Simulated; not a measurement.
The cost of calculations on LaHf31HO64

The system is a supercell of composition LaHf31HO64 with a charge of +1 per cell. A run at the r²SCAN level (97 atoms, 1×1×1 k mesh) needed 7.8 s, on one NVIDIA H100 GPU and 4 threads of an AMD EPYC 7R13 (Zen 3). Every run below took under ten seconds.

Cell: 97 atoms, edges of 10.323, 10.425 and 10.705 Å, angles of 90°, 99.7° and 90°, 11.71 Å³ per atom. Single points with forces, computed with an electronic-structure code. Settings: a 1×1×1 k mesh; spin-polarised; total moment held. Each one ran with one NVIDIA H100 GPU and 4 threads of an AMD EPYC 7R13 (Zen 3).

Method  Basis                         Gap (eV)  Largest force (eV/Å)  Net moment (μB)  Wall time  Notes
PBE     PAW (an earlier set), 420 eV  0.08      0.022                 1.00             4.7 s      started from an earlier run
r²SCAN  PAW (an earlier set), 500 eV  0.09      0.442                 1.00             7.8 s

No ratio is drawn from the two times, since the runs differ in settings.

Times are wall-clock times, each measured once on a shared host, where other jobs can slow it. Other jobs may have used the GPU too. The program was a development build of December 2026, and later builds may differ in speed. With spin, its times can include a search for a lower state. Gaps lie between the cell's highest filled and lowest empty level on the k mesh. Results belong to these settings; their convergence is not shown here.
